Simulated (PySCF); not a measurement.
Timings for C4H6F2O2: PBE and PBE0

C4H6F2O2 (SMILES COC=COC(F)F) has 14 atoms, and is taken here as neutral and with spin multiplicity 1. An NMR calculation at the PBE0/pcSseg-1 level (166 basis functions) needed 16 s in PySCF, on 1 thread of an Arm Neoverse V2.

Neighbour distances: C–F 1.34 to 1.36 Å, C–O 1.34 to 1.41 Å, C–C 1.33 Å, C–H 1.08 to 1.11 Å. NMR calculations with field gradients, run with PySCF 2.14.0 (with in-house routines). Settings: density fitting. Each one ran with 1 thread of an Arm Neoverse V2.

Method  Basis                        Mean C shielding (ppm)  Mean H shielding (ppm)  HOMO–LUMO gap (eV)  Wall time  Notes
PBE     aug-cc-pVDZ (238 functions)  86.0                    26.46                   4.87                46 s       also a triplet excitation
PBE0    pcSseg-1 (166 functions)     73.7                    26.71                   7.46                16 s

No cost ratio is given, since the runs differ in settings.

Times are wall-clock times, each measured once on a shared host, where other jobs can slow it. The results hold for the settings shown, and need not be converged.
